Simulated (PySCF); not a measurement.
Timings for C5H11BFO2: r²SCAN and ωB97X

C5H11BFO2 (SMILES C=C(OC)[BH-](F)OCC) has 20 atoms, and is taken here with a charge of −1 and with spin multiplicity 1. A run at the ωB97X-D3(BJ)/ma-def2-SVP level (217 basis functions) needed 32 s in PySCF, on 1 thread of an Arm Neoverse N1. Every run below took under five minutes.

Neighbour distances include: C–O 1.37 to 1.38 Å, B–F 1.44 Å, B–O 1.46 Å, C–C 1.35 to 1.53 Å. Single points, run with PySCF 2.14.0 (with in-house routines). Settings: ma-def2-SVP (217 functions); density fitting. Each run used 1 thread of an Arm Neoverse N1.

Method         Energy (hartree)  HOMO–LUMO gap (eV)  Wall time
r²SCAN-D3(BJ)  −471.80326        4.66                75 s
ωB97X-D3(BJ)   −472.22786        8.99                32 s

No ratio is drawn from the two times, since the runs differ in settings.

Each time is the wall time of a single run on a host shared with other jobs, which makes it rough. Results belong to these settings; their convergence is not shown here.
